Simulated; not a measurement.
# The cost of calculations on WH4O4ClF

WH4O4ClF has 11 atoms, and is taken here with a charge of +1 and with spin multiplicity 2. A run at the CCSD(T)/def2-TZVPP level (309 basis functions) finished in 2.0 min, on one NVIDIA H100 GPU and 2 threads of an AMD EPYC 7R13 (Zen 3).

Neighbour distances: W–Cl 2.42 Å, W–F 1.89 Å, W–O 1.86 to 1.88 Å, O–H 0.96 Å. Single points, computed with an electronic-structure code. Settings: unrestricted; core potential. Each run used one NVIDIA H100 GPU and 2 threads of an AMD EPYC 7R13 (Zen 3).

| Method | Basis | Energy (hartree) | Correlation energy (hartree) | Wall time | Notes |
| --- | --- | --- | --- | --- | --- |
| PBE-D4 | def2-TZVPP (309 functions) | −930.00407 | – | 13 s |  |
| r²SCAN-D4 | def2-TZVPP (309 functions) | −930.36604 | – | 19 s |  |
| B3LYP-D4 | def2-TZVPP (309 functions) | −930.56380 | – | 12 s |  |
| PBE0-D4 | def2-TZVPP (309 functions) | −929.93643 | – | 13 s |  |
| ωB97M-V | def2-TZVPP (309 functions) | −930.26720 | – | 20 s |  |
| B2PLYP | def2-TZVPP (309 functions) | −930.02028 | – | 11 s | 10 frozen orbitals |
| MP2 | def2-QZVPP (556 functions) | −929.24732 | −2.07957 | 29 s | 10 frozen orbitals |
| CCSD(T) | def2-TZVPP (309 functions) | −929.10423 | −1.96986 | 2.0 min | 10 frozen orbitals |

No ratio to PBE-D4/def2-TZVPP is drawn for the higher levels, because of different settings or searches for a lower state.

The CCSD(T)/def2-TZVPP run was launched with `dft run in.yaml --threads 2 --pin off --events-out ev --progress --plain --max-ram 32768MiB --backend cuda --devices 0, --max-vram 18GiB`.

Each time is the wall time of a single run on a shared host, where other jobs can slow it. Other jobs may have used the GPU too. The times of the program are those of a development build of December 2026. Unless noted, its times include a search for a lower state from other starts. Results belong to these settings; their convergence is not shown here.
